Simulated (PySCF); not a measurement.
# Timings for C2H2O: HF, CCSD(T) and more

C2H2O has 5 atoms, and is taken here as neutral and with spin multiplicity 1. A run at the CCSD(T)/ma-def2-TZVP level (117 basis functions) took 55 s in PySCF, on 1 thread of an Arm Neoverse V2. Every run below took under a minute.

Neighbour distances: C–O 1.23 Å, C–C 1.25 Å, C–H 1.07 Å. No bond of normal length joins C2HO and H, which come within 2.00 Å. Single points, run with PySCF 2.14.0 (with in-house routines). Settings: ma-def2-TZVP (117 functions). Each one ran with 1 thread of an Arm Neoverse V2.

| Method | Energy (hartree) | Correlation energy (hartree) | HOMO–LUMO gap (eV) | Dipole (D) | Wall time | Notes |
| --- | --- | --- | --- | --- | --- | --- |
| HF | −151.52629 | – | 6.77 | 1.72 | 0.42 s | density fitting |
| PBE0-D3(BJ) | −152.27818 | – | 2.23 | 1.42 | 1.4 s | density fitting |
| MP2 | −152.11705 | −0.59070 | – | – | 2.2 s | 3 frozen orbitals |
| CCSD(T) | −152.17958 | −0.65323 | – | – | 55 s | 3 frozen orbitals |

No ratio to HF is drawn for PBE0-D3(BJ), MP2 or CCSD(T), because of different settings or a very short run. MP2 gives 90 % of the correlation energy of CCSD(T).

Each time is the wall time of a single run on a host shared with other jobs, which makes it rough. Results belong to these settings; their convergence is not shown here.
